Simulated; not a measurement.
# Timings for In2Bi2Se6: PBE and HSE06

The system is an interface cell of composition In2Bi2Se6. A run at the HSE06 level (10 atoms, 6×6×1 k mesh) finished in 3.4 min, on 2 threads of an AMD EPYC 9R45 (Zen 5). Every run below took under five minutes.

Cell: 10 atoms, edges of 4.084, 4.084 and 31.970 Å, angles of 90°, 90° and 120°. Single points, run with an electronic-structure code. Each run used 2 threads of an AMD EPYC 9R45 (Zen 5).
- PBE+SOC (plane waves to 420 eV with fully relativistic PAW; 12×12×1 mesh; noncollinear spin; also forces): 2.2 min; no gap, largest force 0.199 eV/Å
- HSE06 (plane waves to 420 eV with PAW (an earlier set); 6×6×1 mesh; no spin polarisation; also fields on a grid): 3.4 min; gap 0.85 eV

No ratio is drawn from the two times, since the runs differ in settings.

The HSE06 run was launched with `dft run input.yaml --threads 2 --pin off --max-ram 5120MiB --backend cpu --events-out ev --progress --plain --runs-dir out`.

Times are wall-clock times, each measured once on a host shared with other jobs, which makes it rough. The program was a development build of December 2026, and later builds may differ in speed. With spin, its times can include a search for a lower state. Gaps lie between the cell's highest filled and lowest empty level on the k mesh. The results hold for the settings shown, and need not be converged.
